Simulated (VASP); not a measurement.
# Ti4S at 2 levels of theory: results, times and hardware

The system is a slab of composition Ti4S. A run at the r²SCAN level (5 atoms, 8×8×1 k mesh) finished in 11 min in VASP, with 1 MPI rank on an Intel Xeon.

Cell: 5 atoms, edges of 2.908, 4.112 and 19.654 Å, angles of 90°. Single point with forces and stress, run with VASP 6.6.1. Settings: plane waves to 520 eV with PAW (S, Ti_sv); a 9×7×1 k mesh; no spin polarisation. PBE took 3.2 min with 1 MPI rank on an Intel Xeon 6975P-C (Granite Rapids). Result: no gap, largest force 1.891 eV/Å.

The forces show that the atoms are well away from equilibrium. A busy host probably lengthened the run of PBE.

Another structure of this composition: 5 atoms, edges of 3.255, 3.255 and 20.179 Å, angles of 90°. Single point with forces and stress, run with VASP 6.6.1. Settings: plane waves to 440 eV with PAW (S, Ti_sv); an 8×8×1 k mesh; no spin polarisation. r²SCAN took 11 min with 1 MPI rank on an Intel Xeon. Result: no gap, largest force 2.409 eV/Å.

The forces show that the atoms are well away from equilibrium. The time of r²SCAN includes a first step with PBE, which took 3.4 min.

Each step of the r²SCAN run was launched with `mpirun -np 1 vasp_std > vasp.out`.

Times are wall-clock times, each measured once on a shared host, where other jobs can slow it. Results belong to these settings; their convergence is not shown here.
